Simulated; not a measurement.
# BSiH2OCl at 6 levels of theory: results, times and hardware

BSiH2OCl (SMILES B=[Si](O)Cl) has 6 atoms, and is taken here as neutral and with spin multiplicity 1. A run at the CCSD(T)/def2-TZVPP level (174 basis functions) took 12 s, on 2 threads of an AMD EPYC 9R45 (Zen 5). Every run below took under a minute.

Neighbour distances include: Si–Cl 2.05 Å, Si–O 1.64 Å, B–Si 1.86 Å, O–H 0.96 Å. Single points, computed with an electronic-structure code. Settings: def2-TZVPP (174 functions). Each run used 2 threads of an AMD EPYC 9R45 (Zen 5).
- PBE-D4: 0.75 s; energy −850.55539 hartree
- r²SCAN-D4: 1.1 s; energy −850.89699 hartree
- B3LYP-D4: 0.95 s; energy −851.05515 hartree
- PBE0-D4: 0.90 s; energy −850.61902 hartree, HOMO–LUMO gap 2.75 eV
- ωB97M-V: 2.7 s; energy −850.92942 hartree
- CCSD(T) (12 frozen orbitals): 12 s; energy −849.87632 hartree, correlation energy −0.69603 hartree

With matching settings and hardware, ωB97M-V took about 2.3 times as long as r²SCAN-D4, and CCSD(T) about 10 times. No ratio to r²SCAN-D4 is drawn for B3LYP-D4 or PBE0-D4, because of a very short run.

The CCSD(T) run was launched with `dft run in.yaml --threads 2 --pin off --events-out ev --progress --plain --max-ram 4352MiB`.

Times are wall-clock times, each measured once on a shared host, where other jobs can slow it. The times of the program are those of a development build of December 2026. Unless noted, its times include a search for a lower state from other starts. The results hold for the settings shown, and need not be converged.
